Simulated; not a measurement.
# Timings for RuN2: PBE, RPA@PBE and more

RuN2 has 3 atoms, and is taken here with a charge of +1 and with spin multiplicity 4, which need not be its ground state. A run at the RPA@PBE/def2-SVP level (59 basis functions) finished in 14 s, on 1 thread of an AMD EPYC 7R13 (Zen 3). Every run below took under a minute.

Neighbour distances: Ru–N 1.94 Å, N–N 1.10 Å. Single points, run with an electronic-structure code. Settings: def2-SVP (59 functions); unrestricted; core potential. Hardware for each run: 1 thread of an AMD EPYC 7R13 (Zen 3).

| Method | Energy (hartree) | Correlation energy (hartree) | Wall time | Notes |
| --- | --- | --- | --- | --- |
| PBE | −203.88169 | – | 12 s |  |
| B97M-V | −203.96072 | – | 32 s |  |
| r²SCAN | −203.95864 | – | 19 s |  |
| HF | −202.71315 | – | 3.9 s |  |
| B3LYP | −204.01094 | – | 7.5 s |  |
| PBE0 | −203.84892 | – | 5.5 s |  |
| ωB97M-V | −203.87196 | – | 21 s |  |
| B2PLYP | −203.68741 | – | 9.5 s | 6 frozen orbitals |
| RPA@PBE | −203.33196 | −0.66632 | 14 s | 6 frozen orbitals |

No ratio to PBE is drawn for the higher levels, because of searches for a lower state.

The RPA@PBE run was launched with `dft run in.yaml --threads 1 --pin off --events-out ev --progress --plain --max-ram 4096MiB --backend cpu`.

Each time is the wall time of a single run on a shared host, where other jobs can slow it. The program was a development build of December 2026, and later builds may differ in speed. Unless noted, its times include a search for a lower state from other starts. The results hold for the settings shown, and need not be converged.
